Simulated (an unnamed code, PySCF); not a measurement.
# How long does PBE0 take for C6H10BF?

C6H10BF (SMILES CC=C=CCCBF) has 18 atoms, and is taken here as neutral and with spin multiplicity 1. An NMR calculation at the PBE0/pcSseg-1 level (186 basis functions) took 35 s in PySCF, on 1 thread of an Arm Neoverse V2.

Neighbour distances include: B–F 1.32 Å, C–C 1.30 to 1.54 Å, B–C 1.58 Å, C–H 1.08 to 1.10 Å. Single points, run with the unnamed code. Hardware for each run: 4 threads of an Arm Neoverse V2.

| Method | Basis | Energy (hartree) | Notes |
| --- | --- | --- | --- |
| r²SCAN-D4 | def2-SVP (162 functions) | −358.86729 | no search from other starts |
| HF | STO-3G (50 functions) | −352.64077 |  |

Another geometry was used too. Neighbour distances include: B–F 1.32 Å, C–C 1.30 to 1.53 Å, B–C 1.58 Å, C–H 1.08 to 1.10 Å. NMR calculation with field gradients and fields on a grid, run with PySCF 2.14.0 (with in-house routines). Settings: pcSseg-1 (186 functions); density fitting. PBE0 took 35 s on 1 thread of an Arm Neoverse V2. Result: mean C shielding 106.3 ppm, mean H shielding 28.91 ppm, HOMO–LUMO gap 6.59 eV.

The r²SCAN-D4/def2-SVP run was launched with `dft run input.yaml --threads 4 --pin off --max-ram 7830MiB --events-out events.jsonl --progress --plain --runs-dir runs`.

Each time is the wall time of a single run on a host shared with other jobs, which makes it rough. The unnamed code was a development build of December 2026. The results hold for the settings shown, and need not be converged.
